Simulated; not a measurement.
The cost of calculations on C5H6GeN2

C5H6GeN2 (SMILES C#Cn1c[c]([GeH3])cn1) has 14 atoms, and is taken here as neutral and with spin multiplicity 1. A run at the r²SCAN-D4/def2-SVP level (160 basis functions) needed 4.2 s, on 2 threads of an Arm Neoverse V2. Every run below took under ten seconds.

Neighbour distances include: Ge–C 1.93 Å, N–N 1.34 Å, C–N 1.31 to 1.36 Å, C–C 1.20 to 1.42 Å. Single points, run with an electronic-structure code. Hardware for each run: 2 threads of an Arm Neoverse V2.

Method     Basis                     Energy (hartree)  HOMO–LUMO gap (eV)  Wall time  Notes
r²SCAN-D4  def2-SVP (160 functions)  −2379.86356       4.93                4.2 s      no search from other starts
HF         STO-3G (59 functions)     −2349.64002       –                   0.48 s

No ratio is drawn from the two times, since the runs differ in settings.

The r²SCAN-D4/def2-SVP run was launched with:
    dft run input.yaml --threads 2 --pin off --max-ram 5220MiB --events-out events.jsonl --progress --plain --runs-dir runs

Times are wall-clock times, each measured once on a shared host, where other jobs can slow it. The times of the program are those of a development build of December 2026. Unless noted, its times include a search for a lower state from other starts. Results belong to these settings; their convergence is not shown here.
